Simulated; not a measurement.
CH3FMgO at 7 levels of theory: results, times and hardware

CH3FMgO has 7 atoms, and is taken here with a charge of +1 and with spin multiplicity 2. A run at the CCSD/def2-SVPD level (111 basis functions) took 4.6 min, on 1 thread of an Arm Neoverse V2. Every run below took under five minutes.

Neighbour distances: Mg–F 1.75 Å, Mg–O 1.75 Å, C–O 1.38 Å, C–H 1.10 Å. Single points, run with an electronic-structure code. Settings: unrestricted. Each one ran with 1 thread of an Arm Neoverse V2.

Method  Basis                      Energy (hartree)  Correlation energy (hartree)  Wall time  Notes
PBE     def2-SVPD (111 functions)  −414.22246        –                             84 s
SVWN5   def2-SVPD (111 functions)  −412.08024        –                             32 s
HF      def2-SVPD (111 functions)  −413.07719        –                             42 s
B3LYP   6-31G* (70 functions)      −414.79137        –                             65 s
PBE0    def2-SVPD (111 functions)  −414.23692        –                             1.7 min
MP2     def2-SVPD (111 functions)  −413.60694        −0.52975                      64 s       4 frozen orbitals
CCSD    def2-SVPD (111 functions)  −413.64044        −0.56325                      4.6 min    4 frozen orbitals

No ratio to PBE/def2-SVPD is drawn for the higher levels, because of different settings or searches for a lower state. MP2/def2-SVPD gives 94 % of the correlation energy of CCSD/def2-SVPD.

The CCSD/def2-SVPD run was launched with:
    dft run run.yaml --threads 1 --pin off --max-ram 2610MiB --events-out events.jsonl --progress --plain --runs-dir runs

Each time is the wall time of a single run on a shared host, where other jobs can slow it. The program was a development build of December 2026, and later builds may differ in speed. Unless noted, its times include a search for a lower state from other starts. Results belong to these settings; their convergence is not shown here.
